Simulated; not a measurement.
# How long does r²SCAN take for C4H8GaNO?

C4H8GaNO has 15 atoms, and is taken here as neutral and with spin multiplicity 1. A run at the r²SCAN-D4/def2-SVP level (156 basis functions) finished in 6.6 s, on 2 threads of an Intel Xeon at 2.5 GHz (Skylake/Cascade Lake). Every run below took under ten seconds.

Neighbour distances include: Ga–O 2.11 Å, Ga–C 2.02 to 2.07 Å, C–O 1.41 to 1.47 Å, C–N 1.15 Å. Single points, computed with an electronic-structure code. Each run used 2 threads of an Intel Xeon at 2.5 GHz (Skylake/Cascade Lake).
- r²SCAN-D4 (def2-SVP, 156 functions; no search from other starts): 6.6 s; energy −2211.37471 hartree, HOMO–LUMO gap 5.41 eV
- HF (STO-3G, 56 functions): 1.7 s; energy −2182.70540 hartree

No ratio is drawn from the two times, since the runs differ in settings.

The r²SCAN-D4/def2-SVP run was launched with `dft run input.yaml --threads 2 --pin off --max-ram 5220MiB --events-out events.jsonl --progress --plain --runs-dir runs`.

Each time is the wall time of a single run on a shared host, where other jobs can slow it. The program was a development build of December 2026, and later builds may differ in speed. Unless noted, its times include a search for a lower state from other starts. Results belong to these settings; their convergence is not shown here.
